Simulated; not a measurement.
# C4H5NO2S: results and run times by method

C4H5NO2S (SMILES COc1ncoc1S) has 13 atoms, and is taken here as neutral and with spin multiplicity 1. A run at the CCSD(T)/def2-SVP level (141 basis functions) took 23 s, on 4 threads of an Arm Neoverse V2.

Neighbour distances include: C–S 1.76 Å, C–O 1.34 to 1.42 Å, C–N 1.30 to 1.37 Å, C–C 1.37 Å. Single points, computed with an electronic-structure code. Hardware for each run: 4 threads of an Arm Neoverse V2.
- MP2 (def2-TZVPP, 329 functions; 12 frozen orbitals): 7.2 s; energy −757.66795 hartree, correlation energy −1.47653 hartree
- CCSD(T) (def2-SVP, 141 functions; 12 frozen orbitals): 23 s; energy −756.90663 hartree, correlation energy −1.27143 hartree

No ratio is drawn from the two times, since the runs differ in settings.

Another geometry was used too. Neighbour distances include: C–S 1.75 Å, C–O 1.34 to 1.42 Å, C–N 1.30 to 1.36 Å, C–C 1.38 Å. Single point, computed with an electronic-structure code. Settings: def2-SVP (141 functions); no search from other starts. r²SCAN-D4 took 1.6 s on 4 threads of an Arm Neoverse V2. Result: energy −758.17617 hartree.

The CCSD(T)/def2-SVP run was launched with `dft run input.yaml --threads 4 --pin off --max-ram 7830MiB --events-out events.jsonl --progress --plain --runs-dir runs`.

Each time is the wall time of a single run on a host shared with other jobs, which makes it rough. The program was a development build of December 2026, and later builds may differ in speed. Unless noted, its times include a search for a lower state from other starts. The results hold for the settings shown, and need not be converged.
